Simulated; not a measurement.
# C6HF4 at 7 levels of theory: results, times and hardware

C6HF4 has 11 atoms, and is taken here with a charge of −1 and with spin multiplicity 1. A run at the B2PLYP/def2-TZVPPD level took 10 s, on 8 threads of an AMD EPYC 9R14 (Zen 4). Every run below took under a minute.

Neighbour distances: C–F 1.35 to 1.38 Å, C–C 1.37 to 1.40 Å, C–H 1.09 Å. Single points, computed with an electronic-structure code. Settings: def2-TZVPPD. Hardware for each run: 8 threads of an AMD EPYC 9R14 (Zen 4).

| Method | Energy (hartree) | Wall time | Notes |
| --- | --- | --- | --- |
| LDA | −624.26567 | 1.9 s |  |
| PBE-D4 | −628.20689 | 2.8 s |  |
| r²SCAN-D4 | −628.55601 | 4.6 s |  |
| B3LYP-D4 | −628.86023 | 3.8 s |  |
| PBE0-D4 | −628.20199 | 3.8 s |  |
| ωB97M-V | −628.68114 | 9.5 s |  |
| B2PLYP | −628.43789 | 10 s | 10 frozen orbitals |

With matching settings and hardware, r²SCAN-D4 took about 1.7 times as long as PBE-D4, ωB97M-V about 3.4 times and B2PLYP about 3.8 times.

The B2PLYP run was launched with `dft run input.yaml --threads 8 --pin off --max-ram 22528MiB --backend cpu --events-out ev --progress --plain --runs-dir out`.

Each time is the wall time of a single run on a host shared with other jobs, which makes it rough. The times of the program are those of a development build of December 2026. Unless noted, its times include a search for a lower state from other starts. Results belong to these settings; their convergence is not shown here.
